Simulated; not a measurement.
# C5H5NSSe: results and run times by method

C5H5NSSe (SMILES CC(=S)c1ncc[se]1) has 13 atoms, and is taken here as neutral and with spin multiplicity 1. A run at the CCSD(T)/def2-SVP level (159 basis functions) finished in 50 s, on 4 threads of an Arm Neoverse V2.

Neighbour distances include: C–Se 1.86 to 1.90 Å, C–S 1.64 Å, C–N 1.31 to 1.36 Å, C–C 1.38 to 1.50 Å. Single points, run with an electronic-structure code. Hardware for each run: 4 threads of an Arm Neoverse V2.

| Method | Basis | Energy (hartree) | Correlation energy (hartree) | HOMO–LUMO gap (eV) | Dipole (D) | Wall time | Notes |
| --- | --- | --- | --- | --- | --- | --- | --- |
| PBE0 | def2-SVPD (228 functions) | −3046.72471 | – | 3.64 | 2.55 | 7.2 s | also forces |
| MP2 | def2-TZVPP (346 functions) | −3045.58312 | −1.45237 | – | – | 17 s | 20 frozen orbitals |
| CCSD(T) | def2-SVP (159 functions) | −3044.70471 | −1.28455 | – | – | 50 s | 20 frozen orbitals |

No ratio to PBE0/def2-SVPD is drawn for MP2/def2-TZVPP or CCSD(T)/def2-SVP, since the runs differ in settings.

Another geometry was used too. Neighbour distances include: C–Se 1.84 to 1.92 Å, C–S 1.64 Å, C–N 1.30 to 1.34 Å, C–C 1.37 to 1.49 Å. Single point, computed with an electronic-structure code. Settings: def2-SVP (159 functions); no search from other starts. r²SCAN-D4 took 2.2 s on 4 threads of an Arm Neoverse V2. Result: energy −3047.25003 hartree.

The CCSD(T)/def2-SVP run was launched with `dft run input.yaml --threads 4 --pin off --max-ram 7830MiB --events-out events.jsonl --progress --plain --runs-dir runs`.

Each time is the wall time of a single run on a host shared with other jobs, which makes it rough. The program was a development build of December 2026, and later builds may differ in speed. Unless noted, its times include a search for a lower state from other starts. The results hold for the settings shown, and need not be converged.
